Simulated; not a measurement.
# What HF and r²SCAN cost for CH4B2S

CH4B2S (SMILES CBB=S) has 8 atoms, and is taken here as neutral and with spin multiplicity 1. A run at the r²SCAN-D4/def2-SVP level (80 basis functions) needed 2.1 s, on 2 threads of an Intel Xeon at 2.5 GHz (Skylake/Cascade Lake).

Neighbour distances include: B–S 1.61 Å, B–C 1.58 Å, B–B 1.62 Å, C–H 1.09 Å. Single points, computed with an electronic-structure code. Hardware for each run: 2 threads of an Intel Xeon at 2.5 GHz (Skylake/Cascade Lake).

| Method | Basis | Energy (hartree) | HOMO–LUMO gap (eV) | Wall time | Notes |
| --- | --- | --- | --- | --- | --- |
| r²SCAN-D4 | def2-SVP (80 functions) | −488.12725 | 3.61 | 2.1 s | no search from other starts |
| HF | STO-3G (28 functions) | −481.65442 | – | 0.39 s |  |

No ratio is drawn from the two times, since the runs differ in settings.

The r²SCAN-D4/def2-SVP run was launched with `dft run input.yaml --threads 2 --pin off --max-ram 4350MiB --events-out events.jsonl --progress --plain --runs-dir runs`.

Each time is the wall time of a single run on a shared host, where other jobs can slow it. The program was a development build of December 2026, and later builds may differ in speed. Unless noted, its times include a search for a lower state from other starts. The results hold for the settings shown, and need not be converged.
